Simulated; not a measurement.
# C3H4AuFN2 at 4 levels of theory: results, times and hardware

C3H4AuFN2 has 11 atoms, and is taken here with a charge of +1 and with spin multiplicity 2. A run at the CCSD(T)/def2-SVP level (136 basis functions) finished in 5.6 min, on 4 threads of an Intel Xeon at 2.5 GHz, building on an earlier run.

Neighbour distances include: Au–F 1.93 Å, Au–N 2.00 Å, N–N 1.35 Å, C–N 1.35 to 1.36 Å. Single points, run with an electronic-structure code. Settings: unrestricted; no search from other starts; core potential. Each one ran with 4 threads of an Intel Xeon at 2.5 GHz.

| Method | Basis | Energy (hartree) | Correlation energy (hartree) | Wall time | Notes |
| --- | --- | --- | --- | --- | --- |
| PBE-D4 | def2-TZVP (250 functions) | −461.32614 | – | 10 s | started from an earlier run |
| PBE0-D4 | def2-TZVP (250 functions) | −461.26308 | – | 53 s |  |
| r²SCAN0-D4 | def2-TZVP (250 functions) | −461.39981 | – | 56 s | started from an earlier run |
| CCSD(T) | def2-SVP (136 functions) | −459.77529 | −1.28568 | 5.6 min | 6 frozen orbitals; started from an earlier run |

No ratio to PBE-D4/def2-TZVP is drawn for PBE0-D4/def2-TZVP, r²SCAN0-D4/def2-TZVP or CCSD(T)/def2-SVP, because of different settings or a start from an earlier run.

The CCSD(T)/def2-SVP run was launched with `dft run in.yaml --threads 4 --pin off --events-out ev --progress --plain --max-ram 4787MiB`.

Each time is the wall time of a single run on a shared host, where other jobs can slow it. The times of the program are those of a development build of December 2026. The results hold for the settings shown, and need not be converged.
